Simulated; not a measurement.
What PBE and CCSD(T) cost for C2H3NOSe

C2H3NOSe (SMILES N=C1OC[Se]1) has 8 atoms, and is taken here as neutral and with spin multiplicity 1. A run at the CCSD(T)/def2-TZVPP level (214 basis functions) finished in 2.1 min, on 4 threads of an Arm Neoverse V1. Every run below took under five minutes.

Neighbour distances include: C–Se 1.95 to 1.96 Å, C–O 1.36 to 1.42 Å, C–N 1.24 Å, N–H 1.01 Å. Single points, run with an electronic-structure code. Each run used 4 threads of an Arm Neoverse V1.

Method     Basis                       Energy (hartree)  Correlation energy (hartree)  HOMO–LUMO gap (eV)  Dipole (D)  Wall time  Notes
PBE-D4     def2-TZVPP (214 functions)  −2609.00781       –                             3.56                2.50        2.0 s      also forces
r²SCAN-D4  def2-TZVPP (214 functions)  −2609.47319       –                             3.95                2.58        4.1 s      also forces
B3LYP-D4   def2-TZVPP (214 functions)  −2609.63655       –                             5.13                2.75        3.7 s      also forces
PBE0-D4    def2-TZVPP (214 functions)  −2609.08070       –                             5.62                –           2.6 s
ωB97X-V    def2-TZVPP (214 functions)  −2609.30285       –                             10.05               –           6.5 s
B2PLYP     def2-TZVPP (214 functions)  −2609.05547       –                             –                   –           4.6 s      13 frozen orbitals
MP2        def2-QZVPP (407 functions)  −2608.10704       −1.37909                      –                   –           18 s       13 frozen orbitals
CCSD(T)    def2-TZVPP (214 functions)  −2607.75448       −1.08302                      –                   –           2.1 min    13 frozen orbitals

With matching settings and hardware, r²SCAN-D4/def2-TZVPP took about 2.0 times as long as PBE-D4/def2-TZVPP, and B3LYP-D4/def2-TZVPP about 1.9 times. No ratio to PBE-D4/def2-TZVPP is drawn for the other higher levels, since the runs differ in settings.

Neighbour distances at the start include: C–Se 1.98 to 1.99 Å, C–O 1.37 to 1.43 Å, C–N 1.26 Å, N–H 1.03 Å. Geometry optimisations, run with an electronic-structure code.

Method     Basis                      Energy (hartree)  Dipole (D)  Wall time  Hardware
r²SCAN-D4  def2-SVP (103 functions)   −2608.93856       2.47        27 s       1 thread, Intel Xeon 6975P-C (Granite Rapids)
PBE0-D4    def2-TZVP (190 functions)  −2609.07897       2.72        19 s       4 threads, Arm Neoverse V1

No ratio is drawn from the two times, since the runs differ in hardware and settings.

The CCSD(T)/def2-TZVPP run was launched with:
    dft run in.yaml --threads 4 --pin off --events-out ev --progress --plain --max-ram 10444MiB

Each time is the wall time of a single run on a shared host, where other jobs can slow it. The times of the program are those of a development build of December 2026. Unless noted, its times include a search for a lower state from other starts. The results hold for the settings shown, and need not be converged.
